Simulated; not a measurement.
What RPA@HF and r²SCAN cost for CH3BO3Zn

CH3BO3Zn (SMILES [OH][Zn][O]B1CO1) has 9 atoms, and is taken here as neutral and with spin multiplicity 3, which need not be its ground state. A run at the r²SCAN-D4/def2-TZVP level (221 basis functions) took 27 s, on 4 threads of an Arm Neoverse V1.

Neighbour distances include: Zn–O 1.76 to 1.77 Å, C–O 1.51 Å, B–O 1.33 to 1.34 Å, B–C 1.52 Å. Single point, computed with an electronic-structure code. Settings: def2-TZVP (221 functions); unrestricted; density fitting. r²SCAN-D4 took 27 s on 4 threads of an Arm Neoverse V1. Result: energy −2069.70945 hartree.

Another geometry was used too. Neighbour distances include: Zn–O 1.85 to 2.01 Å, Zn–B 2.42 Å, B–O 0.84 to 1.36 Å, B–C 1.80 Å. The geometry need not be a minimum. Single point, computed with an electronic-structure code. Settings: STO-3G (46 functions); unrestricted. RPA@HF (10 frozen orbitals) took 10 s on 4 threads of an Arm Neoverse V1. Result: energy −2041.69599 hartree, correlation energy −0.24724 hartree.

⟨S²⟩ of the unrestricted determinant reaches 3.63, against 2.00 for a pure spin state.

The r²SCAN-D4/def2-TZVP run was launched with:
    dft run in.yaml --threads 4 --pin off --events-out ev --progress --plain --max-ram 10444MiB

Times are wall-clock times, each measured once on a host shared with other jobs, which makes it rough. The times of the program are those of a development build of December 2026. Unless noted, its times include a search for a lower state from other starts. The results hold for the settings shown, and need not be converged.
